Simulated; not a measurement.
What LDA and CCSD(T) cost for SiH3S2Cl

SiH3S2Cl (SMILES SS[SiH2]Cl) has 7 atoms, and is taken here as neutral and with spin multiplicity 1. A run at the CCSD(T)/def2-TZVPP level (210 basis functions) took 28 s, on 2 threads of an Intel Xeon 6975P-C (Granite Rapids).

Neighbour distances include: S–S 2.06 Å, Si–Cl 2.05 Å, Si–S 2.13 Å, S–H 1.35 Å. Single points, run with an electronic-structure code. Each one ran with 2 threads of an Intel Xeon 6975P-C (Granite Rapids).

Method      Basis                       Energy (hartree)  Correlation energy (hartree)  HOMO–LUMO gap (eV)  Dipole (D)  Wall time  Notes
LDA         def2-TZVPP (210 functions)  −1542.60657       –                             3.77                –           1.0 s
revPBE-D4   def2-TZVPP (210 functions)  −1547.74010       –                             3.90                –           1.4 s
B97M-V      def2-TZVPP (210 functions)  −1547.61286       –                             4.49                –           6.0 s
r²SCAN-D4   def2-TZVPP (210 functions)  −1547.90044       –                             4.30                0.18        3.3 s      also forces
HSE06-D4    def2-TZVPP (210 functions)  −1547.43617       –                             5.27                –           2.6 s
PBE0-D4     def2-TZVPP (210 functions)  −1547.46553       –                             6.05                –           2.5 s
r²SCAN0-D4  def2-TZVPP (210 functions)  −1547.88499       –                             6.31                –           3.7 s
B2PLYP      def2-TZVPP (210 functions)  −1547.50175       –                             –                   –           3.8 s      20 frozen orbitals
MP2         def2-QZVPP (370 functions)  −1546.13834       −0.72400                      –                   –           12 s       20 frozen orbitals
RPA@PBE     def2-TZVPP (210 functions)  −1546.45119       −1.13946                      –                   –           3.0 s      20 frozen orbitals
CCSD(T)     def2-TZVPP (210 functions)  −1546.12473       −0.75492                      –                   –           28 s       20 frozen orbitals

With matching settings and hardware, B2PLYP/def2-TZVPP took about 3.8 times as long as LDA/def2-TZVPP, RPA@PBE/def2-TZVPP about 3.0 times and CCSD(T)/def2-TZVPP about 28 times. No ratio to LDA/def2-TZVPP is drawn for r²SCAN-D4/def2-TZVPP or MP2/def2-QZVPP, since the runs differ in settings.

The CCSD(T)/def2-TZVPP run was launched with:
    dft run in.yaml --threads 2 --pin off --events-out ev --progress --plain --max-ram 4352MiB

Each time is the wall time of a single run on a shared host, where other jobs can slow it. The times of the program are those of a development build of December 2026. Unless noted, its times include a search for a lower state from other starts. The results hold for the settings shown, and need not be converged.
